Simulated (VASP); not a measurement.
# How long does r²SCAN take for CrRe?

The system is a crystal of composition CrRe. A run at the r²SCAN level (2 atoms, 6×6×6 k mesh) finished in 98 s in VASP, with 1 MPI rank on an Intel Xeon. Every run below took under five minutes.

Cell: 2 atoms, space group Fm-3m, edges of 3.526 Å, angles of 60°, 15.50 Å³ per atom. Single points with fields on a grid, run with VASP 6.6.1. Settings: a 6×6×6 k mesh; no spin polarisation. Each run used 1 MPI rank on an Intel Xeon.

| Method | Basis | Gap (eV) | Pressure (GPa) | Wall time |
| --- | --- | --- | --- | --- |
| PBE | PAW (Cr_pv, Re), 600 eV | none | −9.4 | 13 s |
| r²SCAN | PAW (Cr_pv, Re), 660 eV | none | −12.4 | 98 s |

No cost ratio is given, since the runs differ in settings. The time of r²SCAN includes a first step with PBE, which took 19 s.

Each step of the r²SCAN run was launched with `mpirun -np 1 vasp_std > vasp.out`.

Times are wall-clock times, each measured once on a host shared with other jobs, which makes it rough. The results hold for the settings shown, and need not be converged.
